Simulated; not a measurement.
# SiH2TeF at 6 levels of theory: results, times and hardware

SiH2TeF (SMILES F[SiH+][TeH]) has 5 atoms, and is taken here with a charge of +1 and with spin multiplicity 1. A run at the CCSD(T)/def2-TZVPP level (151 basis functions) took 32 s, on 2 threads of an Arm Neoverse V1.

Neighbour distances: Si–Te 2.37 Å, Si–F 1.55 Å, Te–H 1.67 Å, Si–H 1.47 Å. Single points, computed with an electronic-structure code. Settings: def2-TZVPP (151 functions); core potential. Each run used 2 threads of an Arm Neoverse V1.

| Method | Energy (hartree) | Correlation energy (hartree) | HOMO–LUMO gap (eV) | Wall time | Notes |
| --- | --- | --- | --- | --- | --- |
| PBE-D4 | −658.13636 | – | – | 1.9 s |  |
| r²SCAN-D4 | −658.42034 | – | – | 3.0 s |  |
| B3LYP-D4 | −658.49827 | – | – | 2.2 s |  |
| PBE0-D4 | −658.17683 | – | 5.05 | 1.9 s |  |
| ωB97M-V | −658.30476 | – | – | 7.5 s |  |
| CCSD(T) | −657.20630 | −0.82534 | – | 32 s | 10 frozen orbitals |

At the same numerical settings on the same kind of machine, r²SCAN-D4 took about 1.6 times as long as PBE-D4, ωB97M-V about 3.9 times and CCSD(T) about 17 times.

The CCSD(T) run was launched with `dft run in.yaml --threads 2 --pin off --events-out ev --progress --plain --max-ram 4352MiB`.

Each time is the wall time of a single run on a shared host, where other jobs can slow it. The times of the program are those of a development build of December 2026. Unless noted, its times include a search for a lower state from other starts. Results belong to these settings; their convergence is not shown here.
